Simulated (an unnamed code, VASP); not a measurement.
# La4Ni2Si4O5 at 2 levels of theory: results, times and hardware

The system is an interface cell of composition La4Ni2Si4O5. A relaxation of the atoms at the r²SCAN+rVV10 level (15 atoms, 8×8×1 k mesh) needed 4.9 min in the unnamed code, on 4 threads of an Intel Xeon Platinum 8488C (Sapphire Rapids).

Starting cell: 15 atoms, edges of 3.920, 3.920 and 28.714 Å, angles of 90°, 90° and 120°. Relaxation of the atoms, run with the unnamed code. Settings: plane waves to 500 eV with PAW (an earlier set); an 8×8×1 k mesh; no spin polarisation. r²SCAN+rVV10 took 4.9 min on 4 threads of an Intel Xeon Platinum 8488C (Sapphire Rapids). Result: no gap.

Another structure of this composition, at the start: 15 atoms, edges of 3.952, 3.952 and 28.851 Å, angles of 90°, 90° and 120°. Relaxation of the atoms, run with VASP 6.6.1. Settings: plane waves to 520 eV with PAW (La, Ni, O, Si); an 8×8×1 k mesh; no spin polarisation; PBE, with 1 MPI rank on an AMD EPYC (Zen 5). Result: no gap.

The r²SCAN+rVV10 run was launched with `dft run input.yaml --threads 4 --pin off --max-ram 10240MiB --backend cpu --events-out ev --progress --plain --runs-dir out`.

Times are wall-clock times, each measured once on a host shared with other jobs, which makes it rough. The times of the unnamed code are those of a development build of December 2026. The results hold for the settings shown, and need not be converged.
